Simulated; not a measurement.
How long does PBE0 take for C8H20MoN2O2?

C8H20MoN2O2 has 33 atoms, and is taken here with a charge of +1 and with spin multiplicity 2. A run at the PBE0-D4/def2-SVP level (299 basis functions) needed 33 s, on 4 threads of an Intel Xeon Platinum 8488C (Sapphire Rapids). Every run below took under a minute.

Neighbour distances include: Mo–O 1.71 Å, Mo–N 1.95 Å, C–N 1.48 Å, C–C 1.54 Å. Single points, run with an electronic-structure code. Each one ran with 4 threads of an Intel Xeon Platinum 8488C (Sapphire Rapids).

Method   Basis                     Energy (hartree)  Wall time  Notes
PBE-D4   def2-SVP (299 functions)  −643.85072        9.5 s      unrestricted; no search from other starts; core potential; started from an earlier run
B97M-V   STO-3G (107 functions)    −4507.17828       36 s       restricted open-shell; also forces
PBE0-D4  def2-SVP (299 functions)  −643.81956        33 s       unrestricted; no search from other starts; core potential

No ratio to PBE-D4/def2-SVP is drawn for B97M-V/STO-3G or PBE0-D4/def2-SVP, since the runs differ in settings.

The PBE0-D4/def2-SVP run was launched with:
    dft run in.yaml --threads 4 --pin off --events-out ev --progress --plain --max-ram 6963MiB

Times are wall-clock times, each measured once on a shared host, where other jobs can slow it. The program was a development build of December 2026, and later builds may differ in speed. Unless noted, its times include a search for a lower state from other starts. The results hold for the settings shown, and need not be converged.
